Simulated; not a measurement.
# CoHO: results and run times by method

CoHO has 3 atoms, and is taken here with a charge of +1 and with spin multiplicity 2. A run at the RPA@PBE/def2-TZVPP level (109 basis functions) needed 17 s, on one NVIDIA H100 GPU and 2 threads of an AMD EPYC 7R13 (Zen 3).

Neighbour distances: Co–O 1.57 Å, Co–H 1.49 Å. Single points, run with an electronic-structure code. Settings: unrestricted.

| Method | Basis | Energy (hartree) | Correlation energy (hartree) | Wall time | Hardware | Notes |
| --- | --- | --- | --- | --- | --- | --- |
| LDA | def2-SVP (50 functions) | −1454.81749 | – | 12 s | 1 thread, Arm Neoverse V1 |  |
| PBE | def2-SVP (50 functions) | −1457.61626 | – | 25 s | 1 thread, Arm Neoverse V1 |  |
| r²SCAN | def2-SVP (50 functions) | −1457.86662 | – | 42 s | 1 thread, Arm Neoverse V1 |  |
| HF | def2-SVP (50 functions) | −1456.14075 | – | 12 s | 1 thread, Arm Neoverse V1 |  |
| B3LYP | def2-SVP (50 functions) | −1457.93183 | – | 42 s | 1 thread, Arm Neoverse V1 |  |
| PBE0 | def2-SVP (50 functions) | −1457.57460 | – | 45 s | 1 thread, Arm Neoverse V1 |  |
| ωB97M-V | def2-SVP (50 functions) | −1457.77431 | – | 2.9 min | 1 thread, Arm Neoverse V1 |  |
| B2PLYP | def2-SVP (50 functions) | −1457.49480 | – | 88 s | 1 thread, Arm Neoverse V1 | 10 frozen orbitals |
| RPA@PBE | def2-SVP (50 functions) | −1456.70664 | −0.79145 | 36 s | 1 thread, Arm Neoverse V1 | 10 frozen orbitals |
| RPA@PBE | def2-TZVPP (109 functions) | −1457.20566 | −1.01392 | 17 s | 1 × NVIDIA H100 + 2 threads, AMD EPYC 7R13 (Zen 3) | 10 frozen orbitals |

No ratio to PBE/def2-SVP is drawn for the higher levels, because of different hardware or settings or searches for a lower state. ⟨S²⟩ of the unrestricted determinant reaches 2.49, against 0.75 for a pure spin state.

The RPA@PBE/def2-TZVPP run was launched with `dft run in.yaml --threads 2 --pin off --events-out ev --progress --plain --max-ram 23808MiB --backend cuda --devices 0, --max-vram 18GiB`.

Each time is the wall time of a single run on a host shared with other jobs, which makes it rough. Other jobs may have used the GPU too. The program was a development build of December 2026, and later builds may differ in speed. Unless noted, its times include a search for a lower state from other starts. Results belong to these settings; their convergence is not shown here.
